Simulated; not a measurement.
# What PBE and RPA@PBE cost for Nb4

Nb4 has 4 atoms, and is taken here as neutral and with spin multiplicity 1. A run at the RPA@PBE/def2-TZVP level (160 basis functions) needed 6.0 s, on 4 threads of an Arm Neoverse V2, building on an earlier run. Every run below took under a minute.

Neighbour distances: Nb–Nb 2.50 Å. Single points, run with an electronic-structure code. Settings: no search from other starts. Each run used 4 threads of an Arm Neoverse V2.

| Method | Basis | Energy (hartree) | Correlation energy (hartree) | HOMO–LUMO gap (eV) | Wall time | Notes |
| --- | --- | --- | --- | --- | --- | --- |
| BLYP-D4 | def2-TZVP (160 functions) | −227.72547 | – | 1.14 | 3.1 s | core potential; started from an earlier run |
| PBE-D4 | def2-TZVP (160 functions) | −227.91958 | – | 1.16 | 2.6 s | core potential; started from an earlier run |
| r²SCAN-D4 | def2-TZVP (160 functions) | −227.87574 | – | 1.24 | 5.5 s | core potential; started from an earlier run |
| HF | STO-3G (108 functions) | −14863.62308 | – | 7.19 | 19 s |  |
| B3LYP-D4 | def2-TZVP (160 functions) | −227.82442 | – | 2.02 | 4.1 s | core potential; started from an earlier run |
| CAM-B3LYP-D4 | def2-TZVP (160 functions) | −227.45725 | – | 3.86 | 5.0 s | core potential; started from an earlier run |
| r²SCAN0-D4 | def2-TZVP (160 functions) | −227.63279 | – | 2.32 | 7.0 s | core potential; started from an earlier run |
| B2PLYP | def2-TZVP (160 functions) | −227.48936 | – | – | 6.5 s | no frozen orbitals; core potential; started from an earlier run |
| RPA@PBE | def2-TZVP (160 functions) | −227.30035 | −2.34352 | – | 6.0 s | no frozen orbitals; core potential; started from an earlier run |

No ratio to PBE-D4/def2-TZVP is drawn for the higher levels, because of a start from an earlier run.

The RPA@PBE/def2-TZVP run was launched with `dft run in.yaml --threads 4 --pin off --events-out ev --progress --plain --max-ram 3916MiB`.

Times are wall-clock times, each measured once on a shared host, where other jobs can slow it. The program was a development build of December 2026, and later builds may differ in speed. Results belong to these settings; their convergence is not shown here.
